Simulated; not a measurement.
# What r²SCAN and HSE06 cost for CaSn23O48

The system is a supercell of composition CaSn23O48 with a charge of −2 per cell. A run at the HSE06 level (72 atoms, 1×1×1 shifted k mesh) took 29 s, on one NVIDIA GB300 GPU and 8 threads of an Arm Neoverse V2. Every run below took under a minute.

Cell: 72 atoms, edges of 9.538, 9.538 and 9.636 Å, angles of 90°, 12.18 Å³ per atom. Single points with forces, populations and analysis of states, computed with an electronic-structure code. Settings: a 1×1×1 shifted k mesh; no spin polarisation; symmetry off. Each run used one NVIDIA GB300 GPU and 8 threads of an Arm Neoverse V2.

| Method | Basis | Gap (eV) | Largest force (eV/Å) | Wall time |
| --- | --- | --- | --- | --- |
| r²SCAN | PAW, 500 eV | 2.89 | 0.266 | 5.1 s |
| HSE06 | PAW, 420 eV | 3.97 | 0.444 | 29 s |

No ratio is drawn from the two times, since the runs differ in settings.

The HSE06 run was launched with `dft run in.yaml --threads 8 --pin off --max-ram 118750MiB --runs-dir r --events-out ev --progress --plain --backend cuda --devices 0,`.

Each time is the wall time of a single run on a shared host, where other jobs can slow it. Other jobs may have used the GPU too. The times of the program are those of a development build of December 2026. Gaps lie between the cell's highest filled and lowest empty level on the k mesh. The results hold for the settings shown, and need not be converged.
